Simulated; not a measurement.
# What PBE and CCSD(T) cost for C2H3FO

C2H3FO has 7 atoms, and is taken here with a charge of +1 and with spin multiplicity 2. A run at the CCSD(T)/def2-TZVPP level (166 basis functions) finished in 56 s, on 4 threads of an Intel Xeon Platinum 8259CL (Cascade Lake). Every run below took under a minute.

Neighbour distances: C–F 1.35 Å, C–O 1.18 Å, C–C 1.49 Å, C–H 1.09 Å. Single points, run with an electronic-structure code. Settings: unrestricted. Hardware for each run: 4 threads of an Intel Xeon Platinum 8259CL (Cascade Lake).

| Method | Basis | Energy (hartree) | Correlation energy (hartree) | Wall time | Notes |
| --- | --- | --- | --- | --- | --- |
| PBE-D4 | def2-TZVPP (166 functions) | −252.51533 | – | 2.2 s |  |
| r²SCAN-D4 | def2-TZVPP (166 functions) | −252.66218 | – | 2.6 s |  |
| B3LYP-D4 | def2-TZVPP (166 functions) | −252.78486 | – | 1.9 s |  |
| PBE0-D4 | def2-TZVPP (166 functions) | −252.51308 | – | 1.8 s |  |
| ωB97M-V | def2-TZVPP (166 functions) | −252.69629 | – | 5.0 s |  |
| B2PLYP | def2-TZVPP (166 functions) | −252.60414 | – | 3.1 s | 4 frozen orbitals |
| MP2 | def2-QZVPP (318 functions) | −252.33494 | −0.79631 | 12 s | 4 frozen orbitals |
| CCSD(T) | def2-TZVPP (166 functions) | −252.32485 | −0.79761 | 56 s | 4 frozen orbitals |

No ratio to PBE-D4/def2-TZVPP is drawn for the higher levels, because of different settings or searches for a lower state.

The CCSD(T)/def2-TZVPP run was launched with `dft run in.yaml --threads 4 --pin off --events-out ev --progress --plain --max-ram 10444MiB`.

Times are wall-clock times, each measured once on a host shared with other jobs, which makes it rough. The program was a development build of December 2026, and later builds may differ in speed. Unless noted, its times include a search for a lower state from other starts. The results hold for the settings shown, and need not be converged.
